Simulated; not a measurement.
# How long does PBE0 take for CH5F2N2?

CH5F2N2 (SMILES NC([NH3+])(F)F) has 10 atoms, and is taken here with a charge of +1 and with spin multiplicity 3, which need not be its ground state. A run at the PBE0/def2-TZVPD level (236 basis functions) needed 14 s, on 2 threads of an Arm Neoverse V1. Every run below took under a minute.

Neighbour distances: C–F 1.33 Å, C–N 1.37 to 1.59 Å, N–H 1.02 to 1.03 Å. Single point, computed with an electronic-structure code. Settings: def2-TZVPD (236 functions); unrestricted. PBE0 took 14 s on 2 threads of an Arm Neoverse V1. Result: energy −349.56422 hartree.

Another geometry was used too. Neighbour distances: C–F 1.33 Å, C–N 1.35 to 1.63 Å, N–H 1.01 to 1.03 Å. Single point, run with an electronic-structure code. Settings: def2-SVP (95 functions); unrestricted; no search from other starts. r²SCAN-D4 took 3.3 s on 2 threads of an Arm Neoverse V1. Result: energy −349.32630 hartree.

The PBE0/def2-TZVPD run was launched with `dft run input.yaml --threads 2 --pin off --max-ram 4350MiB --events-out events.jsonl --progress --plain --runs-dir runs`.

Each time is the wall time of a single run on a host shared with other jobs, which makes it rough. The times of the program are those of a development build of December 2026. Unless noted, its times include a search for a lower state from other starts. The results hold for the settings shown, and need not be converged.
